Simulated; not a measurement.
# Nb7Ni6 at 2 levels of theory: results, times and hardware

The system is a crystal of composition Nb7Ni6. A relaxation of cell and atoms at the r²SCAN level (13 atoms, 9×9×9 k mesh) needed 3.0 min, on 8 threads of an Arm Neoverse V2.

Starting cell: 13 atoms, space group R-3m, edges of 9.424 Å, angles of 30.4°, 14.63 Å³ per atom. Relaxations of cell and atoms, run with an electronic-structure code. Settings: a 9×9×9 k mesh; no spin polarisation.

| Method | Basis | Relaxed volume (Å³/atom) | Gap (eV) | Wall time | Hardware |
| --- | --- | --- | --- | --- | --- |
| PBE | PAW, 420 eV | 14.58 | none | 2.6 min | 4 threads, Arm Neoverse V1 |
| r²SCAN | PAW, 500 eV | 14.31 | none | 3.0 min | 8 threads, Arm Neoverse V2 |

No ratio is drawn from the two times, since the runs differ in hardware and settings.

The r²SCAN run was launched with `dft run input.yaml --threads 8 --pin off --max-ram 20480MiB --backend cpu --events-out ev --progress --plain --runs-dir out`.

Times are wall-clock times, each measured once on a shared host, where other jobs can slow it. The times of the program are those of a development build of December 2026. The results hold for the settings shown, and need not be converged.
